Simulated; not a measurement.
The cost of calculations on C4H9BCl2

C4H9BCl2 has 16 atoms, and is taken here with a charge of +1 and with spin multiplicity 2. A run at the CCSD(T)/def2-TZVPP level (365 basis functions) needed 2.5 min, on one NVIDIA H100 GPU and 2 threads of an AMD EPYC 7R13 (Zen 3).

Neighbour distances: B–Cl 1.75 Å, C–C 1.52 to 1.53 Å, B–C 1.56 Å, C–H 1.09 to 1.10 Å. Single points, computed with an electronic-structure code. Settings: unrestricted. Each one ran with one NVIDIA H100 GPU and 2 threads of an AMD EPYC 7R13 (Zen 3).

Method     Basis                       Energy (hartree)  Correlation energy (hartree)  Wall time  Notes
PBE-D4     def2-TZVPP (365 functions)  −1102.28799       –                             14 s
r²SCAN-D4  def2-TZVPP (365 functions)  −1102.73996       –                             17 s
B3LYP-D4   def2-TZVPP (365 functions)  −1102.96274       –                             23 s
PBE0-D4    def2-TZVPP (365 functions)  −1102.37896       –                             14 s
ωB97M-V    def2-TZVPP (365 functions)  −1102.74078       –                             40 s
B2PLYP     def2-TZVPP (365 functions)  −1102.45579       –                             35 s       15 frozen orbitals
MP2        def2-QZVPP (695 functions)  −1101.45845       −1.22811                      29 s       15 frozen orbitals
CCSD(T)    def2-TZVPP (365 functions)  −1101.48843       −1.29182                      2.5 min    15 frozen orbitals

No ratio to PBE-D4/def2-TZVPP is drawn for the higher levels, because of different settings or searches for a lower state. The T1 diagnostic reaches 0.065, so coupled cluster is less dependable here than usual.

The CCSD(T)/def2-TZVPP run was launched with:
    dft run in.yaml --threads 2 --pin off --events-out ev --progress --plain --max-ram 22528MiB --backend cuda --devices 0, --max-vram 18GiB

Times are wall-clock times, each measured once on a host shared with other jobs, which makes it rough. Other jobs may have used the GPU too. The times of the program are those of a development build of December 2026. Unless noted, its times include a search for a lower state from other starts. Results belong to these settings; their convergence is not shown here.
